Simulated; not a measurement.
# GaGeSiHF at 3 levels of theory: results, times and hardware

GaGeSiHF (SMILES F[Si]1=[Ge+][GaH]1) has 5 atoms, and is taken here with a charge of +1 and with spin multiplicity 1. A run at the CCSD(T)/def2-SVP level (101 basis functions) took 53 s, on 1 thread of an AMD EPYC (Zen 3). Every run below took under a minute.

Neighbour distances include: Ga–Ge 2.48 Å, Ge–Si 2.23 Å, Ga–Si 2.64 Å, Si–F 1.58 Å. Single points, computed with an electronic-structure code. Each run used 1 thread of an AMD EPYC (Zen 3).

| Method | Basis | Energy (hartree) | Correlation energy (hartree) | HOMO–LUMO gap (eV) | Wall time | Notes |
| --- | --- | --- | --- | --- | --- | --- |
| PBE0 | def2-TZVPD (200 functions) | −4390.86803 | – | 2.84 | 40 s | also forces |
| MP2 | def2-TZVPP (183 functions) | −4388.17677 | −0.80171 | – | 26 s | 24 frozen orbitals |
| CCSD(T) | def2-SVP (101 functions) | −4387.33686 | −0.71585 | – | 53 s | 24 frozen orbitals |

No ratio to PBE0/def2-TZVPD is drawn for MP2/def2-TZVPP or CCSD(T)/def2-SVP, since the runs differ in settings.

The CCSD(T)/def2-SVP run was launched with `dft run input.yaml --threads 1 --pin off --max-ram 2610MiB --events-out events.jsonl --progress --plain --runs-dir runs`.

Each time is the wall time of a single run on a shared host, where other jobs can slow it. The program was a development build of December 2026, and later builds may differ in speed. Unless noted, its times include a search for a lower state from other starts. The results hold for the settings shown, and need not be converged.
